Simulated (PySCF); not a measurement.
# C4H5F3O2S: results and run times by method

C4H5F3O2S (SMILES C=C(C(F)(F)F)S(C)(=O)=O) has 15 atoms, and is taken here as neutral and with spin multiplicity 1. An NMR calculation at the PBE0/pcSseg-1 level (202 basis functions) took 63 s in PySCF, on 1 thread of an Arm Neoverse N1. Every run below took under five minutes.

Neighbour distances include: S–O 1.46 Å, C–S 1.78 to 1.80 Å, C–F 1.32 to 1.34 Å, C–C 1.33 to 1.51 Å. TDDFT calculation with polarisability, computed with PySCF 2.14.0 (with in-house routines). Settings: def2-SVPD (262 functions); density fitting; continuum solvent, chloroform. CAM-B3LYP (6 singlets) took 2.4 min on 1 thread of an Arm Neoverse N1. Result: lowest singlet excitation 6.30 eV, HOMO–LUMO gap 9.76 eV.

The geometry is the same as above. NMR calculation, run with PySCF 2.14.0 (with in-house routines). Settings: pcSseg-1 (202 functions); density fitting; continuum solvent, methanol. PBE0 took 63 s on 1 thread of an Arm Neoverse N1. Result: mean C shielding 67.1 ppm, mean H shielding 26.36 ppm, HOMO–LUMO gap 7.27 eV.

Each time is the wall time of a single run on a host shared with other jobs, which makes it rough. The results hold for the settings shown, and need not be converged.
